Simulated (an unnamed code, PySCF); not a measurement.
# Timings for C4H9NSi2: r²SCAN, CCSD(T) and more

C4H9NSi2 (SMILES N#CC1CC[SiH2][SiH2]1) has 16 atoms, and is taken here as neutral and with spin multiplicity 1. A run at the CCSD(T)/def2-SVP level (151 basis functions) took 53 s in the unnamed code, on 2 threads of an Intel Xeon at 2.7 GHz.

Neighbour distances include: Si–Si 2.35 Å, Si–C 1.91 to 1.94 Å, C–N 1.17 Å, C–C 1.45 to 1.55 Å. Single points, run with the unnamed code. Each run used 2 threads of an Intel Xeon at 2.7 GHz.

| Method | Basis | Energy (hartree) | Correlation energy (hartree) | Wall time | Notes |
| --- | --- | --- | --- | --- | --- |
| MP2 | def2-TZVPP (365 functions) | −790.20827 | −1.09188 | 24 s | 15 frozen orbitals |
| CCSD(T) | def2-SVP (151 functions) | −789.67879 | −1.00084 | 53 s | 15 frozen orbitals |

No cost ratio is given, since the runs differ in settings.

Another geometry was used too. Neighbour distances include: Si–Si 2.34 Å, Si–C 1.91 to 1.94 Å, C–N 1.16 Å, C–C 1.45 to 1.55 Å. TDDFT calculation with polarisability, run with PySCF 2.14.0 (with in-house routines). Settings: def2-SVPD (220 functions); density fitting; continuum solvent, dichloromethane; PBE0 (6 singlets). Result: lowest singlet excitation 6.28 eV, HOMO–LUMO gap 7.51 eV.

Another geometry was used too. Neighbour distances include: Si–Si 2.32 Å, Si–C 1.92 to 1.94 Å, C–N 1.15 Å, C–C 1.43 to 1.54 Å. Single point, computed with the unnamed code. Settings: def2-SVP (151 functions); no search from other starts. r²SCAN-D4 took 3.3 s on 2 threads of an Intel Xeon at 2.7 GHz. Result: energy −791.04365 hartree.

The CCSD(T)/def2-SVP run was launched with `dft run input.yaml --threads 2 --pin off --max-ram 5220MiB --events-out events.jsonl --progress --plain --runs-dir runs`.

Times are wall-clock times, each measured once on a host shared with other jobs, which makes it rough. The unnamed code was a development build of December 2026, and later builds may differ in speed. Unless noted, its times include a search for a lower state from other starts. The results hold for the settings shown, and need not be converged.
